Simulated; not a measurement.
# Timings for GeNHO: r²SCAN, CCSD(T) and more

GeNHO (SMILES O[N+]#[Ge-]) has 4 atoms, and is taken here as neutral and with spin multiplicity 1. A run at the CCSD(T)/def2-TZVPP level (124 basis functions) finished in 14 s, on 1 thread of an AMD EPYC 7R43 (Zen 3). Every run below took under a minute.

Neighbour distances: Ge–N 1.63 Å, N–O 1.39 Å, O–H 0.97 Å. Single points, run with an electronic-structure code. Each one ran with 1 thread of an AMD EPYC 7R43 (Zen 3).

| Method | Basis | Energy (hartree) | Wall time | Notes |
| --- | --- | --- | --- | --- |
| r²SCAN-D4 | def2-SVP (65 functions) | −2207.05912 | 1.1 s | no search from other starts |
| HF | STO-3G (29 functions) | −2179.84008 | 0.18 s |  |

No ratio is drawn from the two times, since the runs differ in settings.

Neighbour distances at the start: Ge–N 1.63 Å, N–O 1.39 Å, O–H 0.97 Å. Geometry optimisation, run with an electronic-structure code. Settings: def2-TZVP (116 functions). PBE0 took 26 s on 1 thread of an Intel Xeon Platinum 8259CL (Cascade Lake). Result: energy −2207.14430 hartree, dipole 1.37 D.

Another geometry was used too. Neighbour distances: Ge–N 1.66 Å, N–O 1.32 Å, O–H 0.97 Å. Single point, computed with an electronic-structure code. Settings: def2-TZVPP (124 functions). CCSD(T) (11 frozen orbitals) took 14 s on 1 thread of an AMD EPYC 7R43 (Zen 3). Result: energy −2205.92065 hartree, correlation energy −0.71510 hartree.

The CCSD(T)/def2-TZVPP run was launched with `dft run input.yaml --threads 1 --pin off --max-ram 2610MiB --events-out events.jsonl --progress --plain --runs-dir runs`.

Times are wall-clock times, each measured once on a shared host, where other jobs can slow it. The program was a development build of December 2026, and later builds may differ in speed. Unless noted, its times include a search for a lower state from other starts. The results hold for the settings shown, and need not be converged.
